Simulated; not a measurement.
# CH6BClO2 at 2 levels of theory: results, times and hardware

CH6BClO2 has 11 atoms, and is taken here as neutral and with spin multiplicity 1. A geometry optimisation at the PBE0/def2-SVP level (104 basis functions) needed 37 s, on 2 threads of an Arm Neoverse V2.

Neighbour distances at the start include: B–Cl 1.80 Å, B–O 1.34 Å, B–C 1.59 Å, O–H 0.96 to 0.98 Å. No bond of normal length joins CH4BClO and H2O, which come within 2.16 Å. Geometry optimisation, run with an electronic-structure code. Settings: def2-SVP (104 functions). PBE0 took 37 s on 2 threads of an Arm Neoverse V2. Result: energy −676.62370 hartree, dipole 1.62 D.

Neighbour distances at the start include: B–Cl 1.84 Å, B–O 1.36 Å, B–C 1.57 Å, O–H 0.98 to 0.99 Å. No bond of normal length joins CH4BClO and H2O, which come within 2.57 Å. Geometry optimisation, computed with an electronic-structure code. Settings: def2-SVP (104 functions). PBE-D4 took 10 s on 2 threads of an Intel Xeon 6975P-C (Granite Rapids). Result: energy −676.57280 hartree, dipole 1.84 D.

The PBE0 run was launched with `dft run input.yaml --threads 2 --pin off --max-ram 3072MiB --backend cpu --events-out ev --progress --plain --runs-dir out`.

Each time is the wall time of a single run on a host shared with other jobs, which makes it rough. The program was a development build of December 2026, and later builds may differ in speed. Unless noted, its times include a search for a lower state from other starts. Results belong to these settings; their convergence is not shown here.
